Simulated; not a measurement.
# What PBE and MP2 cost for Pt5Cu

Pt5Cu has 6 atoms, and is taken here with a charge of −1 and with spin multiplicity 1. A run at the MP2/def2-TZVPD level (263 basis functions) finished in 14 s, on 4 threads of an Intel Xeon 6975P-C (Granite Rapids), building on an earlier run. Every run below took under five minutes.

Neighbour distances: Pt–Pt 2.47 to 2.61 Å, Pt–Cu 2.47 to 2.54 Å. Single points, run with an electronic-structure code. Settings: def2-TZVPD (263 functions); no search from other starts; core potential; started from an earlier run. Each run used 4 threads of an Intel Xeon 6975P-C (Granite Rapids).
- PBE-D4 (also forces): 5.5 s; energy −2237.49414 hartree
- r²SCAN-D4: 8.0 s; energy −2237.71537 hartree, HOMO–LUMO gap 0.19 eV
- B3LYP-D4: 8.5 s; energy −2237.71172 hartree, HOMO–LUMO gap 1.42 eV
- PBE0-D4: 13 s; energy −2237.14564 hartree, HOMO–LUMO gap 1.84 eV
- ωB97M-V: 1.7 min; energy −2236.81739 hartree, HOMO–LUMO gap 5.44 eV
- MP2 (9 frozen orbitals): 14 s; energy −2233.93810 hartree, correlation energy −2.93341 hartree

No ratio to PBE-D4 is drawn for the higher levels, since the runs differ in settings.

The MP2 run was launched with `dft run in.yaml --threads 4 --pin off --events-out ev --progress --plain --max-ram 4787MiB`.

Times are wall-clock times, each measured once on a shared host, where other jobs can slow it. The program was a development build of December 2026, and later builds may differ in speed. Results belong to these settings; their convergence is not shown here.
